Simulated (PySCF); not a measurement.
# C6H5NO2 at 3 levels of theory: results, times and hardware

C6H5NO2 (SMILES O=COc1ccccn1) has 14 atoms, and is taken here as neutral and with spin multiplicity 1. A TDDFT calculation at the PBE0/def2-SVPD level (226 basis functions) finished in 31 s in PySCF, on 1 thread of an Arm Neoverse V2. Every run below took under a minute.

Neighbour distances: C–O 1.19 to 1.39 Å, C–N 1.32 Å, C–C 1.39 Å, C–H 1.08 to 1.10 Å. TDDFT calculations with polarisability, run with PySCF 2.14.0 (with in-house routines). Settings: density fitting. Each run used 1 thread of an Arm Neoverse V2.

| Method | Basis | Lowest singlet excitation (eV) | HOMO–LUMO gap (eV) | Wall time | Notes |
| --- | --- | --- | --- | --- | --- |
| PW91 | pcSseg-1 (178 functions) | 4.51 | 4.38 | 29 s | 6 singlets and 5 triplets |
| B97-2 | def2-SVPD (226 functions) | 5.18 | 6.26 | 28 s | 6 singlets |
| PBE0 | def2-SVPD (226 functions) | 5.20 | 6.55 | 31 s | 6 singlets and 2 triplets |

No ratio to PW91/pcSseg-1 is drawn for B97-2/def2-SVPD or PBE0/def2-SVPD, since the runs differ in settings.

Times are wall-clock times, each measured once on a shared host, where other jobs can slow it. The results hold for the settings shown, and need not be converged.
